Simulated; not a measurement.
# The cost of calculations on C2H5BrGeSi

C2H5BrGeSi (SMILES C#C[SiH]([GeH3])Br) has 10 atoms, and is taken here as neutral and with spin multiplicity 1. A run at the CCSD(T)/def2-SVP level (135 basis functions) finished in 18 s, on 4 threads of an Arm Neoverse V2.

Neighbour distances include: Si–Br 2.25 Å, Ge–Si 2.39 Å, Si–C 1.83 Å, C–C 1.23 Å. Single points, run with an electronic-structure code. Hardware for each run: 4 threads of an Arm Neoverse V2.

| Method | Basis | Energy (hartree) | Correlation energy (hartree) | Wall time | Notes |
| --- | --- | --- | --- | --- | --- |
| MP2 | def2-TZVPP (270 functions) | −5016.35299 | −0.95640 | 6.6 s | 25 frozen orbitals |
| CCSD(T) | def2-SVP (135 functions) | −5015.49553 | −0.87102 | 18 s | 25 frozen orbitals |

No cost ratio is given, since the runs differ in settings.

Another geometry was used too. Neighbour distances include: Si–Br 2.24 Å, Ge–Si 2.33 Å, Si–C 1.85 Å, C–C 1.20 Å. Single point, run with an electronic-structure code. Settings: def2-SVP (135 functions); no search from other starts. r²SCAN-D4 took 3.0 s on 2 threads of an Arm Neoverse V2. Result: energy −5019.03975 hartree, HOMO–LUMO gap 5.39 eV.

The CCSD(T)/def2-SVP run was launched with `dft run input.yaml --threads 4 --pin off --max-ram 7830MiB --events-out events.jsonl --progress --plain --runs-dir runs`.

Times are wall-clock times, each measured once on a shared host, where other jobs can slow it. The times of the program are those of a development build of December 2026. Unless noted, its times include a search for a lower state from other starts. The results hold for the settings shown, and need not be converged.
